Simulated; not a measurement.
# Al2Sn2H6: results and run times by method

Al2Sn2H6 has 10 atoms, and is taken here as neutral and with spin multiplicity 1. A run at the r²SCAN-D4/def2-SVP level (118 basis functions) needed 3.6 s, on 2 threads of an Arm Neoverse V1.

Neighbour distances include: Sn–Sn 2.87 Å, Al–Sn 2.59 to 3.07 Å, Al–Al 2.78 Å, Sn–H 1.79 Å. Single points, run with an electronic-structure code. Hardware for each run: 2 threads of an Arm Neoverse V1.
- r²SCAN-D4 (def2-SVP, 118 functions; no search from other starts; core potential): 3.6 s; energy −916.99246 hartree
- HF (STO-3G, 78 functions): 1.7 s; energy −12407.98370 hartree

No ratio is drawn from the two times, since the runs differ in settings.

The r²SCAN-D4/def2-SVP run was launched with `dft run input.yaml --threads 2 --pin off --max-ram 4350MiB --events-out events.jsonl --progress --plain --runs-dir runs`.

Times are wall-clock times, each measured once on a host shared with other jobs, which makes it rough. The times of the program are those of a development build of December 2026. Unless noted, its times include a search for a lower state from other starts. The results hold for the settings shown, and need not be converged.
